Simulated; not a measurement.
# How long does r²SCAN take for CH5GeLiO?

CH5GeLiO has 9 atoms, and is taken here as neutral and with spin multiplicity 1. A run at the r²SCAN-D4/def2-SVP level (94 basis functions) needed 3.3 s, on 2 threads of an Arm Neoverse V1. Every run below took under ten seconds.

Neighbour distances include: Ge–O 1.82 Å, Ge–C 2.02 Å, Li–Ge 2.89 Å, Li–O 1.88 Å. Single points, computed with an electronic-structure code. Each run used 2 threads of an Arm Neoverse V1.

| Method | Basis | Energy (hartree) | Wall time | Notes |
| --- | --- | --- | --- | --- |
| r²SCAN-D4 | def2-SVP (94 functions) | −2200.40820 | 3.3 s | no search from other starts |
| HF | STO-3G (38 functions) | −2173.25805 | 0.18 s |  |

No ratio is drawn from the two times, since the runs differ in settings.

The r²SCAN-D4/def2-SVP run was launched with `dft run input.yaml --threads 2 --pin off --max-ram 4350MiB --events-out events.jsonl --progress --plain --runs-dir runs`.

Times are wall-clock times, each measured once on a host shared with other jobs, which makes it rough. The times of the program are those of a development build of December 2026. Unless noted, its times include a search for a lower state from other starts. The results hold for the settings shown, and need not be converged.
